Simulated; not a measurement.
The cost of calculations on Si6

Si6 has 6 atoms, and is taken here with a charge of +1 and with spin multiplicity 2. A run at the CCSD(T)/def2-TZVP level (222 basis functions) took 11 min, on 4 threads of an Arm Neoverse V2, building on an earlier run.

Neighbour distances: Si–Si 2.31 to 2.43 Å. Single points, computed with an electronic-structure code. Settings: unrestricted; no search from other starts. Each run used 4 threads of an Arm Neoverse V2.

Method     Basis                      Energy (hartree)  Correlation energy (hartree)  Wall time  Notes
PBE-D4     def2-TZVP (222 functions)  −1735.81898       –                             4.6 s      started from an earlier run
revPBE-D4  def2-TZVP (222 functions)  −1736.35434       –                             4.7 s      started from an earlier run
r²SCAN-D4  def2-TZVP (222 functions)  −1736.50053       –                             14 s       started from an earlier run; also forces
HF         6-31G (78 functions)       −1732.91370       –                             0.90 s
B3LYP-D4   def2-TZVP (222 functions)  −1736.76096       –                             10 s       started from an earlier run
BHLYP-D4   def2-TZVP (222 functions)  −1736.63114       –                             14 s       started from an earlier run
PBE0-D4    def2-TZVP (222 functions)  −1735.94163       –                             11 s       started from an earlier run
RPA@PBE    def2-TZVP (222 functions)  −1734.22690       −1.07778                      7.0 s      30 frozen orbitals; started from an earlier run
CCSD(T)    def2-TZVP (222 functions)  −1733.94738       −0.71432                      11 min     30 frozen orbitals; started from an earlier run

No ratio to PBE-D4/def2-TZVP is drawn for the higher levels, because of different settings or a start from an earlier run. ⟨S²⟩ of the unrestricted determinant reaches 1.60, against 0.75 for a pure spin state. The T1 diagnostic reaches 0.057, so coupled cluster is less dependable here than usual.

The CCSD(T)/def2-TZVP run was launched with:
    dft run in.yaml --threads 4 --pin off --events-out ev --progress --plain --max-ram 4787MiB

Each time is the wall time of a single run on a host shared with other jobs, which makes it rough. The times of the program are those of a development build of December 2026. The results hold for the settings shown, and need not be converged.
